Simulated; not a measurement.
# Timings for FeB6: BLYP, CCSD(T) and more

FeB6 has 7 atoms, and is taken here with a charge of −1 and with spin multiplicity 2. A run at the CCSD(T)/def2-SVPD level (154 basis functions) took 57 s, on 4 threads of an Intel Xeon 6975P-C (Granite Rapids), building on an earlier run.

Neighbour distances: Fe–B 1.97 to 2.40 Å, B–B 1.55 to 1.79 Å. Single points, run with an electronic-structure code. Settings: unrestricted; no search from other starts; started from an earlier run. Hardware for each run: 4 threads of an Intel Xeon 6975P-C (Granite Rapids).

| Method | Basis | Energy (hartree) | Correlation energy (hartree) | Wall time | Notes |
| --- | --- | --- | --- | --- | --- |
| BLYP-D4 | def2-TZVPD (270 functions) | −1412.69105 | – | 9.5 s |  |
| revPBE-D4 | def2-TZVPD (270 functions) | −1412.57952 | – | 8.5 s |  |
| r²SCAN-D4 | def2-TZVPD (270 functions) | −1412.56097 | – | 18 s |  |
| PBE0-D4 | def2-TZVPD (270 functions) | −1412.21568 | – | 21 s |  |
| ωB97X-V | def2-TZVPD (270 functions) | −1412.42201 | – | 81 s |  |
| MP2 | def2-TZVPD (270 functions) | −1411.28538 | −0.99304 | 18 s | 11 frozen orbitals |
| CCSD(T) | def2-SVPD (154 functions) | −1410.85471 | −0.88002 | 57 s | 11 frozen orbitals |

No ratio to BLYP-D4/def2-TZVPD is drawn for the higher levels, because of different settings or a start from an earlier run. ⟨S²⟩ of the unrestricted determinant reaches 3.88, against 0.75 for a pure spin state. The T1 diagnostic reaches 0.060, so coupled cluster is less dependable here than usual.

The CCSD(T)/def2-SVPD run was launched with `dft run in.yaml --threads 4 --pin off --events-out ev --progress --plain --max-ram 4787MiB`.

Times are wall-clock times, each measured once on a shared host, where other jobs can slow it. The program was a development build of December 2026, and later builds may differ in speed. The results hold for the settings shown, and need not be converged.
